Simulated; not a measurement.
YIn30P32: results and run times by method

The system is a supercell of composition YIn30P32 with a charge of +1 per cell. A run at the r²SCAN level (63 atoms, 1×1×1 shifted k mesh) needed 25 s, on one NVIDIA GB200 GPU and 8 threads of an Arm Neoverse V2.

Cell: 63 atoms, edges of 11.756 Å, angles of 90°, 25.79 Å³ per atom. Single point with forces, populations and analysis of states, run with an electronic-structure code. Settings: plane waves to 500 eV with PAW; a 1×1×1 shifted k mesh; spin-polarised; symmetry off. r²SCAN took 25 s on one NVIDIA GB200 GPU and 8 threads of an Arm Neoverse V2. Result: gap 0.19 eV, largest force 0.144 eV/Å.

Starting cell: 63 atoms, edges of 11.756 Å, angles of 90°, 25.79 Å³ per atom. Its atoms' positions may differ from those above. Relaxation of the atoms, run with an electronic-structure code. Further output: populations. Settings: plane waves to 420 eV with PAW; a 1×1×1 shifted k mesh; spin-polarised; symmetry off. PBEsol took 18 s on one NVIDIA GB200 GPU and 8 threads of an Arm Neoverse V2. Result: gap 0.29 eV.

The r²SCAN run was launched with:
    dft run in.yaml --threads 8 --pin off --max-ram 118750MiB --runs-dir r --events-out ev --progress --plain --backend cuda --devices 0, --max-vram 170GiB

Times are wall-clock times, each measured once on a shared host, where other jobs can slow it. Other jobs may have used the GPU too. The program was a development build of December 2026, and later builds may differ in speed. With spin, its times can include a search for a lower state. Gaps lie between the cell's highest filled and lowest empty level on the k mesh. Some runs may not have reached the lowest state. The results hold for the settings shown, and need not be converged.
